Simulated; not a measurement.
# What HF and r²SCAN cost for SnSi2H2F

SnSi2H2F (SMILES F[SiH]=[Si]=[SnH+]) has 6 atoms, and is taken here with a charge of +1 and with spin multiplicity 1. A run at the r²SCAN-D4/def2-SVP level (86 basis functions) finished in 6.0 s, on 1 thread of an AMD EPYC (Zen 3). Every run below took under ten seconds.

Neighbour distances include: Sn–Si 2.68 Å, Si–Si 2.29 Å, Si–F 1.65 Å, Sn–H 2.04 Å. Single points, computed with an electronic-structure code. Each run used 1 thread of an AMD EPYC (Zen 3).

| Method | Basis | Energy (hartree) | HOMO–LUMO gap (eV) | Wall time | Notes |
| --- | --- | --- | --- | --- | --- |
| r²SCAN-D4 | def2-SVP (86 functions) | −893.69560 | 1.00 | 6.0 s | no search from other starts; core potential |
| HF | STO-3G (52 functions) | −6633.34004 | – | 3.6 s |  |

No ratio is drawn from the two times, since the runs differ in settings.

The r²SCAN-D4/def2-SVP run was launched with `dft run input.yaml --threads 1 --pin off --max-ram 2610MiB --events-out events.jsonl --progress --plain --runs-dir runs`.

Times are wall-clock times, each measured once on a shared host, where other jobs can slow it. The times of the program are those of a development build of December 2026. Unless noted, its times include a search for a lower state from other starts. Results belong to these settings; their convergence is not shown here.
